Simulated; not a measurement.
# Timings for C3H8GeO2Si: MP2 and CCSD(T)

C3H8GeO2Si has 15 atoms, and is taken here as neutral and with spin multiplicity 1. A run at the CCSD(T)/def2-SVP level (160 basis functions) finished in 55 s, on 4 threads of an Arm Neoverse V1. Every run below took under a minute.

Neighbour distances include: Ge–O 1.77 Å, Ge–C 1.98 to 2.43 Å, Si–O 1.66 Å, C–O 1.20 Å. Single points, computed with an electronic-structure code. Hardware for each run: 4 threads of an Arm Neoverse V1.

| Method | Basis | Energy (hartree) | Correlation energy (hartree) | Wall time | Notes |
| --- | --- | --- | --- | --- | --- |
| MP2 | def2-TZVPP (357 functions) | −2633.78243 | −1.33150 | 13 s | 19 frozen orbitals |
| CCSD(T) | def2-SVP (160 functions) | −2632.93707 | −1.17725 | 55 s | 19 frozen orbitals |

No ratio is drawn from the two times, since the runs differ in settings.

The CCSD(T)/def2-SVP run was launched with `dft run input.yaml --threads 4 --pin off --max-ram 7830MiB --events-out events.jsonl --progress --plain --runs-dir runs`.

Each time is the wall time of a single run on a host shared with other jobs, which makes it rough. The program was a development build of December 2026, and later builds may differ in speed. Unless noted, its times include a search for a lower state from other starts. The results hold for the settings shown, and need not be converged.
